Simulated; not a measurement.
# How long does r²SCAN take for ThSiS?

The system is a crystal of composition ThSiS. A relaxation at fixed volume at the r²SCAN-D3(BJ)-ATM level (6 atoms, 8×8×8 k mesh) needed 17 s, on 8 threads of an Arm Neoverse V2. Every run below took under a minute.

Starting cell: 6 atoms, space group I4/mmm, edges of 9.020 Å, angles of 155°, 155° and 35.7°, 21.85 Å³ per atom. Relaxations at fixed volume, run with an electronic-structure code. Settings: an 8×8×8 k mesh; no spin polarisation. Hardware for each run: 8 threads of an Arm Neoverse V2.
- BLYP-D3(BJ) (plane waves to 420 eV with PAW): 9.3 s; no gap
- revPBE-D4 (plane waves to 420 eV with PAW): 8.4 s; no gap
- r²SCAN-D3(BJ)-ATM (plane waves to 500 eV with PAW): 17 s; no gap

No ratio to BLYP-D3(BJ) is drawn for r²SCAN-D3(BJ)-ATM, since the runs differ in settings.

The r²SCAN-D3(BJ)-ATM run was launched with `dft run input.yaml --threads 8 --pin off --max-ram 12288MiB --backend cpu --events-out ev --progress --plain --runs-dir out`.

Times are wall-clock times, each measured once on a shared host, where other jobs can slow it. The times of the program are those of a development build of December 2026. Results belong to these settings; their convergence is not shown here.
